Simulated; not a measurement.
# The cost of calculations on ScNiGa5

The system is a crystal of composition ScNiGa5. A relaxation of cell and atoms at the r²SCAN level (7 atoms, 10×10×6 k mesh) took 5.6 min, on 1 thread of an Arm Neoverse V2. Every run below took under ten minutes.

Starting cell: 7 atoms, space group P4/mmm, edges of 4.224, 4.224 and 6.534 Å, angles of 90°, 16.66 Å³ per atom. Relaxations of cell and atoms, computed with an electronic-structure code. Settings: a 10×10×6 k mesh; no spin polarisation.
- PBE (plane waves to 420 eV with PAW): 2.1 min on 1 thread of an Intel Xeon Platinum 8259CL (Cascade Lake); relaxed volume 16.56 Å³/atom, no gap
- r²SCAN (plane waves to 500 eV with PAW): 5.6 min on 1 thread of an Arm Neoverse V2; relaxed volume 15.96 Å³/atom, no gap

No ratio is drawn from the two times, since the runs differ in hardware and settings.

The r²SCAN run was launched with `dft run input.yaml --threads 1 --pin off --max-ram 2560MiB --backend cpu --events-out ev --progress --plain --runs-dir out`.

Times are wall-clock times, each measured once on a shared host, where other jobs can slow it. The times of the program are those of a development build of December 2026. The results hold for the settings shown, and need not be converged.
